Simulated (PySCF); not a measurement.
C6H12BN at 2 levels of theory: results, times and hardware

C6H12BN (SMILES C=C(C)BNC1CC1) has 20 atoms, and is taken here as neutral and with spin multiplicity 1. An NMR calculation at the PBE0/pcSseg-1 level (196 basis functions) finished in 51 s in PySCF, on 1 thread of an Arm Neoverse N1.

Neighbour distances include: C–N 1.42 Å, C–C 1.33 to 1.51 Å, B–N 1.38 Å, B–C 1.57 Å. NMR calculations, computed with PySCF 2.14.0 (with in-house routines). Settings: density fitting. Each one ran with 1 thread of an Arm Neoverse N1.

Method  Basis                     Mean C shielding (ppm)  Mean H shielding (ppm)  HOMO–LUMO gap (eV)  Wall time  Notes
B97-D   cc-pVDZ (172 functions)   137.6                   29.36                   4.75                61 s
PBE0    pcSseg-1 (196 functions)  126.1                   29.13                   6.76                51 s       also field gradients

No ratio is drawn from the two times, since the runs differ in settings.

Each time is the wall time of a single run on a host shared with other jobs, which makes it rough. The results hold for the settings shown, and need not be converged.
